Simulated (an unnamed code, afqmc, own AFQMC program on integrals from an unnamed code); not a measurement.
# The cost of calculations on AlO

AlO has 2 atoms, and is taken here with a charge of +1 and with spin multiplicity 3, which need not be its ground state. A run at the CCSDT(Q)/cc-pVTZ level (64 basis functions) took 63 s in the unnamed code, on 1 thread of an Intel Xeon Platinum 8259CL (Cascade Lake).

Neighbour distances: Al–O 1.62 Å. Single points, computed with the unnamed code.

| Method | Basis | Energy (hartree) | Correlation energy (hartree) | Wall time | Hardware | Notes |
| --- | --- | --- | --- | --- | --- | --- |
| PBE | cc-pVTZ (64 functions) | −317.06289 | – | 1.5 s | 1 thread, Intel Xeon Platinum 8259CL (Cascade Lake) | unrestricted |
| B97M-V | cc-pVTZ (64 functions) | −317.20041 | – | 3.2 s | 1 thread, Intel Xeon Platinum 8259CL (Cascade Lake) | unrestricted |
| r²SCAN | cc-pVTZ (64 functions) | −317.21933 | – | 3.7 s | 1 thread, Intel Xeon Platinum 8259CL (Cascade Lake) | unrestricted |
| HF | cc-pVTZ (64 functions) | −316.48774 | – | 0.96 s | 1 thread, Intel Xeon Platinum 8259CL (Cascade Lake) | unrestricted |
| B3LYP | cc-pVTZ (64 functions) | −317.29987 | – | 1.5 s | 1 thread, Intel Xeon Platinum 8259CL (Cascade Lake) | unrestricted |
| PBE0 | cc-pVTZ (64 functions) | −317.08603 | – | 1.7 s | 1 thread, Intel Xeon Platinum 8259CL (Cascade Lake) | unrestricted |
| ωB97M-V | cc-pVTZ (64 functions) | −317.24904 | – | 6.0 s | 1 thread, Intel Xeon Platinum 8259CL (Cascade Lake) | unrestricted |
| B2PLYP | cc-pVTZ (64 functions) | −317.12207 | – | 3.2 s | 1 thread, Intel Xeon Platinum 8259CL (Cascade Lake) | 6 frozen orbitals; unrestricted |
| MP2 | def2-SVPD (47 functions) | −316.48659 | −0.17753 | 2.7 s | 1 thread, Intel Xeon Platinum 8259CL (Cascade Lake) | no frozen orbitals; unrestricted; also forces |
| RPA@PBE | cc-pVTZ (64 functions) | −316.84354 | −0.37988 | 2.7 s | 1 thread, Intel Xeon Platinum 8259CL (Cascade Lake) | 6 frozen orbitals; unrestricted |
| SC-NEVPT2(4,7) | def2-SVP (32 functions) | −316.47274 | – | 7.0 s | 1 thread, Intel Xeon Platinum 8259CL (Cascade Lake) | restricted open-shell; density fitting; also forces |
| CCSD(T) | cc-pVTZ (64 functions) | −316.71851 | −0.23077 | 7.0 s | 1 thread, Intel Xeon Platinum 8259CL (Cascade Lake) | 6 frozen orbitals; unrestricted |
| CCSD(T) | def2-QZVPP (127 functions) | −316.74831 | −0.24752 | 6.0 s | 1 × NVIDIA H100 + 1 thread, AMD EPYC 7R13 (Zen 3) | 6 frozen orbitals; unrestricted |
| CCSDT(Q) | cc-pVTZ (64 functions) | −316.71955 | −0.23180 | 63 s | 1 thread, Intel Xeon Platinum 8259CL (Cascade Lake) | 6 frozen orbitals; unrestricted |
| CCSDTQ | cc-pVDZ (32 functions) | −316.62305 | −0.18066 | 8.0 s | 1 × NVIDIA H100 + 5 threads, AMD EPYC 7R13 (Zen 3) | 6 frozen orbitals; unrestricted |
| full CI | cc-pVDZ (32 functions) | −316.62298 | – | 6.0 s | 1 × NVIDIA H100 + 5 threads, AMD EPYC 7R13 (Zen 3) | 6 frozen orbitals; restricted open-shell |

No ratio to PBE/cc-pVTZ is drawn for the higher levels, because of different hardware or settings or searches for a lower state. CCSDT(Q)/cc-pVTZ lies 1.04 millihartree below CCSD(T)/cc-pVTZ.

The geometry is the same as above. Single points, computed with afqmc (an in-house AFQMC program). Settings: unrestricted; 8 correlated electrons; integrals made beforehand.

| Method | Basis | Energy (hartree) | Hardware | Notes |
| --- | --- | --- | --- | --- |
| AFQMC/CISD | 6-31G (22 functions) | −316.49618 | 1 × NVIDIA H100 + 2 threads, AMD EPYC 7R13 (Zen 3) | phaseless, with the CISD trial state; statistical error 0.10 millihartree |
| AFQMC/HF | cc-pVDZ (32 functions) | −316.62126 | 1 thread, AMD EPYC 9R45 (Zen 5) | phaseless, with the HF trial state; statistical error 1.69 millihartree |

The CCSDT(Q)/cc-pVTZ run was launched with `dft run in.yaml --threads 1 --pin off --events-out ev --progress --plain --max-ram 2393MiB`.

Each time is the wall time of a single run on a host shared with other jobs, which makes it rough. Other jobs may have used the GPU too. The times of the unnamed code are those of a development build of December 2026. Unless noted, its times include a search for a lower state from other starts. The results hold for the settings shown, and need not be converged.
